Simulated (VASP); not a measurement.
# Timings for KRuC3: PBE and r²SCAN

The system is a crystal of composition KRuC3. A run at the r²SCAN level (5 atoms, 8×8×8 k mesh) needed 3.3 min in VASP, with 1 MPI rank on an Intel Xeon (Emerald Rapids). Every run below took under ten minutes.

Cell: 5 atoms, space group Pm-3m, edges of 3.954 Å, angles of 90°, 12.36 Å³ per atom. Single point with fields on a grid, computed with VASP 6.6.1. Settings: plane waves to 660 eV with PAW (C, K_sv, Ru_pv); an 8×8×8 k mesh; no spin polarisation. r²SCAN took 3.3 min with 1 MPI rank on an Intel Xeon (Emerald Rapids). Result: no gap, pressure 11.1 GPa.

The time of r²SCAN includes a first step with PBE, which took 64 s.

Another cell: 5 atoms, space group Pm-3m, edges of 3.884 Å, angles of 90°, 11.72 Å³ per atom. Single point with populations and fields on a grid, computed with VASP 6.6.1. Settings: plane waves to 520 eV with PAW (C, K_sv, Ru_pv); a 9×9×9 k mesh; noncollinear spin. PBE+SOC took 9.7 min with 1 MPI rank on an AMD EPYC (Zen 5). Result: pressure 24.8 GPa.

Each step of the r²SCAN run was launched with `mpirun -np 1 vasp_std > vasp.out`.

Each time is the wall time of a single run on a shared host, where other jobs can slow it. The results hold for the settings shown, and need not be converged.
